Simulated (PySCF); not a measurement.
# What BP86 and ωB97X cost for LiSi2H6O

LiSi2H6O has 10 atoms, and is taken here with a charge of +1 and with spin multiplicity 1. A run at the ωB97X-D3(BJ)/def2-TZVP level (155 basis functions) took 2.5 s in PySCF, on 1 thread of an AMD EPYC 9B45 (Zen 5). Every run below took under ten seconds.

Neighbour distances include: Si–Si 2.35 Å, Si–O 1.76 Å, Li–O 1.80 Å, Si–H 1.49 Å. Single points, run with PySCF 2.14.0 (with in-house routines). Settings: def2-TZVP (155 functions); density fitting. Each run used 1 thread of an AMD EPYC 9B45 (Zen 5).
- BP86-D3(BJ): 5.2 s; energy −665.30182 hartree, HOMO–LUMO gap 5.02 eV
- ωB97X-D3(BJ): 2.5 s; energy −665.32201 hartree, HOMO–LUMO gap 10.40 eV

No cost ratio is given, because of a very short run.

Times are wall-clock times, each measured once on a shared host, where other jobs can slow it. Results belong to these settings; their convergence is not shown here.
